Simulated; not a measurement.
Timings for GaClF: PBE, CCSDT(Q) and more

GaClF has 3 atoms, and is taken here as neutral and with spin multiplicity 6, which need not be its ground state. A run at the CCSDT(Q)/cc-pVDZ level (59 basis functions) needed 3.3 min, on 1 thread of an Arm Neoverse V1. Every run below took under five minutes.

Neighbour distances: Ga–Cl 2.35 Å, Ga–F 1.88 Å. Single points, computed with an electronic-structure code. Hardware for each run: 1 thread of an Arm Neoverse V1.

Method           Basis                   Energy (hartree)  Correlation energy (hartree)  Wall time  Notes
PBE              cc-pVDZ (59 functions)  −2483.89476       –                             12 s       unrestricted
r²SCAN           cc-pVDZ (59 functions)  −2484.38685       –                             25 s       unrestricted
HF               cc-pVDZ (59 functions)  −2481.83204       –                             10 s       unrestricted
B3LYP            cc-pVDZ (59 functions)  −2484.51506       –                             6.5 s      unrestricted
HSE06            cc-pVDZ (59 functions)  −2483.95211       –                             8.0 s      unrestricted
PBE0             cc-pVDZ (59 functions)  −2483.96343       –                             7.5 s      unrestricted
B2PLYP           cc-pVDZ (59 functions)  −2483.81898       –                             21 s       20 frozen orbitals; unrestricted
MP2              6-31G (51 functions)    −2481.60920       −0.12272                      19 s       20 frozen orbitals; restricted open-shell; also forces
RPA@PBE          cc-pVDZ (59 functions)  −2482.32330       −0.61202                      20 s       20 frozen orbitals; unrestricted
SC-NEVPT2(13,9)  STO-3G (32 functions)   −2453.47409       –                             12 s       frozen core; restricted open-shell; also forces
CCSD(T)          cc-pVDZ (59 functions)  −2482.15987       −0.32783                      66 s       20 frozen orbitals; unrestricted
CCSDT(Q)         cc-pVDZ (59 functions)  −2482.16420       −0.33215                      3.3 min    20 frozen orbitals; unrestricted

No ratio to PBE/cc-pVDZ is drawn for the higher levels, because of different settings or searches for a lower state. CCSDT(Q)/cc-pVDZ lies 4.33 millihartree below CCSD(T)/cc-pVDZ. The T1 diagnostic reaches 0.056, so coupled cluster is less dependable here than usual.

The CCSDT(Q)/cc-pVDZ run was launched with:
    dft run in.yaml --threads 1 --pin off --events-out ev --progress --plain --max-ram 2393MiB

Times are wall-clock times, each measured once on a shared host, where other jobs can slow it. The program was a development build of December 2026, and later builds may differ in speed. Unless noted, its times include a search for a lower state from other starts. The results hold for the settings shown, and need not be converged.
